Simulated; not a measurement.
# Timings for Si20H30: PBE, PBE0 and more

Si20H30 has 50 atoms, and is taken here with a charge of −1 and with spin multiplicity 2. A run at the PBE0-D4/def2-SVP level (510 basis functions) took 30 s, on one NVIDIA H100 GPU and 2 threads of an AMD EPYC 7R13 (Zen 3). Every run below took under a minute.

Neighbour distances: Si–Si 2.34 to 2.36 Å, Si–H 1.51 Å. Single points, run with an electronic-structure code. Settings: def2-SVP (510 functions); unrestricted; no search from other starts; density fitting. Each run used one NVIDIA H100 GPU and 2 threads of an AMD EPYC 7R13 (Zen 3).
- PBE-D4 (started from an earlier run): 20 s; energy −5803.39507 hartree
- PBE0-D4: 30 s; energy −5803.98674 hartree
- r²SCANh-D4 (started from an earlier run): 26 s; energy −5805.81194 hartree

No ratio to PBE-D4 is drawn for PBE0-D4 or r²SCANh-D4, because of different settings or a start from an earlier run. The highest filled level lies above zero in at least one run, where the extra charge is then held only by the finite basis.

The PBE0-D4 run was launched with `dft run in.yaml --threads 2 --pin off --events-out ev --progress --plain --max-ram 32768MiB --backend cuda --devices 0, --max-vram 18GiB`.

Times are wall-clock times, each measured once on a shared host, where other jobs can slow it. Other jobs may have used the GPU too. The program was a development build of December 2026, and later builds may differ in speed. Results belong to these settings; their convergence is not shown here.
